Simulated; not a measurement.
# What PBE and r²SCAN cost for Sn5As

The system is a crystal of composition Sn5As. A run at the r²SCAN level (6 atoms, 6×6×4 k mesh) needed 36 s, on 1 thread of an Intel Xeon at 2.7 GHz. Every run below took under five minutes.

Cell: 6 atoms, space group P3m1, edges of 4.732, 4.732 and 10.940 Å, angles of 90°, 90° and 120°, 35.35 Å³ per atom. Single points with forces and stress, run with an electronic-structure code. Settings: a 6×6×4 k mesh; no spin polarisation. Each run used 1 thread of an Intel Xeon at 2.7 GHz.
- PBE (plane waves to 420 eV with PAW; also bands on a path, DOS, Bader charges, populations and fields on a grid): 2.7 min; no gap, pressure 0.0 GPa, largest force 0.003 eV/Å
- r²SCAN (plane waves to 500 eV with PAW): 36 s; no gap, pressure −1.5 GPa, largest force 0.073 eV/Å

No cost ratio is given, since the runs differ in settings.

The r²SCAN run was launched with `dft run input.yaml --threads 1 --pin off --max-ram 2560MiB --backend cpu --events-out ev --progress --plain --runs-dir out`.

Times are wall-clock times, each measured once on a host shared with other jobs, which makes it rough. The program was a development build of December 2026, and later builds may differ in speed. Results belong to these settings; their convergence is not shown here.
